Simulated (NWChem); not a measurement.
# Timings for CH6BFOSi: B97-D and PBE0

CH6BFOSi has 11 atoms, and is taken here as neutral and with spin multiplicity 1. A run at the PBE0/6-31+G* level (106 basis functions) took 38 s in NWChem, on 1 thread of an Intel Xeon Platinum 8259CL (Cascade Lake). Every run below took under a minute.

Neighbour distances include: Si–C 1.89 Å, B–F 1.33 Å, B–O 1.34 Å, Si–H 1.53 Å. No bond of normal length joins BH2OF and CH4Si, which come within 2.91 Å. Single point, run with NWChem 7.3.0. Settings: 6-31+G* (106 functions). PBE0 took 38 s on 1 thread of an Intel Xeon Platinum 8259CL (Cascade Lake). Result: energy −530.75722 hartree, dipole 1.35 D.

Another geometry was used too. Neighbour distances include: Si–C 1.89 Å, B–F 1.33 Å, B–O 1.34 Å, Si–H 1.53 Å. No bond of normal length joins CH4Si and BH2OF, which come within 1.96 Å. Single point, run with NWChem 7.3.0. Settings: def2-SVP. B97-D took 19 s on 1 thread of an AMD EPYC 7B13 (Zen 3). Result: energy −530.74718 hartree.

The PBE0/6-31+G* run was launched with `nwchem test.nw > test.out`.

Times are wall-clock times, each measured once on a host shared with other jobs, which makes it rough. Results belong to these settings; their convergence is not shown here.
